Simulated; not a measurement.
Timings for C2H7GaO: PBE, PBE0 and more

C2H7GaO has 11 atoms, and is taken here with a charge of +1 and with spin multiplicity 2. A run at the PBE0-D4/def2-TZVP level (183 basis functions) finished in 3.1 s, on 4 threads of an Intel Xeon 6975P-C (Granite Rapids), building on an earlier run. Every run below took under ten seconds.

Neighbour distances: Ga–O 1.80 Å, Ga–C 1.96 to 1.97 Å, O–H 0.96 Å, C–H 1.10 Å. Single points, run with an electronic-structure code. Settings: def2-TZVP (183 functions); unrestricted; no search from other starts; started from an earlier run. Each run used 4 threads of an Intel Xeon 6975P-C (Granite Rapids).

Method     Energy (hartree)  Wall time
PBE-D4     −2079.77621       2.1 s
r²SCAN-D4  −2080.15963       3.4 s
PBE0-D4    −2079.81894       3.1 s

No ratio to PBE-D4 is drawn for r²SCAN-D4 or PBE0-D4, because of a start from an earlier run.

The PBE0-D4 run was launched with:
    dft run in.yaml --threads 4 --pin off --events-out ev --progress --plain --max-ram 3916MiB

Times are wall-clock times, each measured once on a host shared with other jobs, which makes it rough. The times of the program are those of a development build of December 2026. Results belong to these settings; their convergence is not shown here.
